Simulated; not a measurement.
# How long does CCSD(T) take for C3H13NSi?

C3H13NSi has 18 atoms, and is taken here as neutral and with spin multiplicity 1. A run at the CCSD(T)/def2-TZVPP level (348 basis functions) needed 4.4 s, on one NVIDIA H100 GPU and 4 threads of an AMD EPYC 7R13 (Zen 3). Every run below took under ten seconds.

Neighbour distances include: Si–N 1.73 Å, Si–C 1.87 Å, Si–H 1.50 Å, N–H 1.01 Å. No bond of normal length joins C2H9NSi and CH4, which come within 2.73 Å. The geometry need not be a minimum. Single points, run with an electronic-structure code.

| Method | Basis | Energy (hartree) | Correlation energy (hartree) | HOMO–LUMO gap (eV) | Wall time | Hardware | Notes |
| --- | --- | --- | --- | --- | --- | --- | --- |
| BLYP-D4 | def2-TZVPP (348 functions) | −466.43598 | – | – | 1.7 s | 1 × NVIDIA H100 + 4 threads, AMD EPYC 7R13 (Zen 3) |  |
| PBE-D4 | def2-TZVPP (348 functions) | −466.12583 | – | – | 1.8 s | 1 × NVIDIA H100 + 4 threads, AMD EPYC 7R13 (Zen 3) |  |
| B97M-V | def2-TZVPP (348 functions) | −466.44602 | – | – | 2.6 s | 1 × NVIDIA H100 + 4 threads, AMD EPYC 7R13 (Zen 3) |  |
| r²SCAN-D4 | def2-TZVPP (348 functions) | −466.38817 | – | – | 1.8 s | 1 × NVIDIA H100 + 4 threads, AMD EPYC 7R13 (Zen 3) |  |
| HF | STO-3G (42 functions) | −459.16951 | – | – | 0.21 s | 4 threads, AMD EPYC 7R13 (Zen 3) |  |
| B3LYP-D4 | def2-TZVPP (348 functions) | −466.58130 | – | – | 2.4 s | 1 × NVIDIA H100 + 4 threads, AMD EPYC 7R13 (Zen 3) |  |
| PBE0-D4 | def2-TZVPP (348 functions) | −466.18898 | – | 8.01 | 1.9 s | 1 × NVIDIA H100 + 4 threads, AMD EPYC 7R13 (Zen 3) |  |
| ωB97M-V | def2-TZVPP (348 functions) | −466.38632 | – | – | 2.2 s | 1 × NVIDIA H100 + 4 threads, AMD EPYC 7R13 (Zen 3) |  |
| B2PLYP | def2-TZVPP (348 functions) | −466.23408 | – | – | 2.2 s | 1 × NVIDIA H100 + 4 threads, AMD EPYC 7R13 (Zen 3) | 9 frozen orbitals |
| MP2 | def2-QZVPP (688 functions) | −465.67520 | −0.96489 | – | 2.9 s | 1 × NVIDIA H100 + 4 threads, AMD EPYC 7R13 (Zen 3) | 9 frozen orbitals |
| RPA@PBE | def2-TZVPP (348 functions) | −466.20723 | −1.56739 | – | 2.3 s | 1 × NVIDIA H100 + 4 threads, AMD EPYC 7R13 (Zen 3) | 9 frozen orbitals |
| CCSD(T) | def2-TZVPP (348 functions) | −465.70121 | −1.00914 | – | 4.4 s | 1 × NVIDIA H100 + 4 threads, AMD EPYC 7R13 (Zen 3) | 9 frozen orbitals |

No ratio to PBE-D4/def2-TZVPP is drawn for the higher levels, because of different settings or a GPU on a shared host.

The CCSD(T)/def2-TZVPP run was launched with `dft run in.yaml --threads 4 --pin off --events-out ev --progress --plain --max-ram 46080MiB --backend cuda --devices 0, --max-vram 37GiB`.

Each time is the wall time of a single run on a shared host, where other jobs can slow it. Other jobs may have used the GPU too. The times of the program are those of a development build of December 2026. Unless noted, its times include a search for a lower state from other starts. Results belong to these settings; their convergence is not shown here.
